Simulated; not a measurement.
# How long does RPA@PBE take for C4H22N6Ni?

C4H22N6Ni has 33 atoms, and is taken here with a charge of +2 and with spin multiplicity 3, which need not be its ground state. A run at the RPA@PBE/def2-TZVP level (487 basis functions) needed 7.0 s, on one NVIDIA H100 GPU and 2 threads of an AMD EPYC 7R13 (Zen 3), building on an earlier run. Every run below took under a minute.

Neighbour distances include: Ni–N 2.15 to 2.18 Å, C–N 1.49 Å, C–C 1.52 Å, N–H 1.03 Å. Single points, run with an electronic-structure code. Settings: unrestricted; no search from other starts. Hardware for each run: one NVIDIA H100 GPU and 2 threads of an AMD EPYC 7R13 (Zen 3).

| Method | Basis | Energy (hartree) | Correlation energy (hartree) | Wall time | Notes |
| --- | --- | --- | --- | --- | --- |
| BLYP-D4 | def2-TZVP (487 functions) | −2002.24225 | – | 3.5 s | density fitting; started from an earlier run |
| PBE-D4 | def2-TZVP (487 functions) | −2001.48016 | – | 4.0 s | density fitting; started from an earlier run; also forces |
| r²SCAN-D4 | def2-TZVP (487 functions) | −2002.04759 | – | 4.9 s | density fitting; started from an earlier run |
| PBE0-D4 | def2-TZVP (487 functions) | −2001.53546 | – | 3.9 s | density fitting; started from an earlier run |
| B2PLYP | def2-mTZVPP (363 functions) | −2001.54127 | – | 15 s | 15 frozen orbitals; also forces |
| MP2 | def2-mTZVPP (363 functions) | −1999.66721 | −1.99573 | 5.5 s | 19 frozen orbitals; density fitting; also forces |
| RPA@PBE | def2-TZVP (487 functions) | −2001.47907 | −4.00977 | 7.0 s | 15 frozen orbitals; started from an earlier run |

No ratio to PBE-D4/def2-TZVP is drawn for the higher levels, since the runs differ in settings.

The RPA@PBE/def2-TZVP run was launched with `dft run in.yaml --threads 2 --pin off --events-out ev --progress --plain --max-ram 22528MiB --backend cuda --devices 0, --max-vram 18GiB`.

Each time is the wall time of a single run on a shared host, where other jobs can slow it. Other jobs may have used the GPU too. The times of the program are those of a development build of December 2026. Results belong to these settings; their convergence is not shown here.
